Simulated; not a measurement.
# Timings for In16O24Cl: PBE, HSE06 and more

The system is a supercell of composition In16O24Cl. A run at the HSE06 level (41 atoms, 1×1×1 shifted k mesh) finished in 72 s, on 8 threads of an AMD EPYC 9R45 (Zen 5), building on an earlier run. Every run below took under five minutes.

Cell: 41 atoms, edges of 8.910 Å, angles of 109.5°, 13.28 Å³ per atom. Single points with forces, computed with an electronic-structure code. Settings: a 1×1×1 shifted k mesh; spin-polarised; total moment held. Each run used 8 threads of an AMD EPYC 9R45 (Zen 5).

| Method | Basis | Gap (eV) | Largest force (eV/Å) | Net moment (μB) | Wall time | Notes |
| --- | --- | --- | --- | --- | --- | --- |
| PBE | PAW (an earlier set), 550 eV | 0.78 | 0.026 | 1.00 | 5.8 s |  |
| r²SCAN | PAW (an earlier set), 500 eV | 1.15 | 0.217 | 1.00 | 7.7 s |  |
| HSE06 | PAW (an earlier set), 420 eV | 2.22 | 0.473 | 1.00 | 72 s | started from an earlier run; also populations, field gradients and analysis of states |

No ratio to PBE is drawn for r²SCAN or HSE06, since the runs differ in settings.

The HSE06 run was launched with `dft run input.yaml --threads 8 --pin off --max-ram 18841MiB --backend cpu --events-out ev --progress --plain --runs-dir out`.

Times are wall-clock times, each measured once on a host shared with other jobs, which makes it rough. The times of the program are those of a development build of December 2026. With spin, its times can include a search for a lower state. Gaps lie between the cell's highest filled and lowest empty level on the k mesh. The 1×1×1 mesh is coarse, and a denser one would cost more. The results hold for the settings shown, and need not be converged.
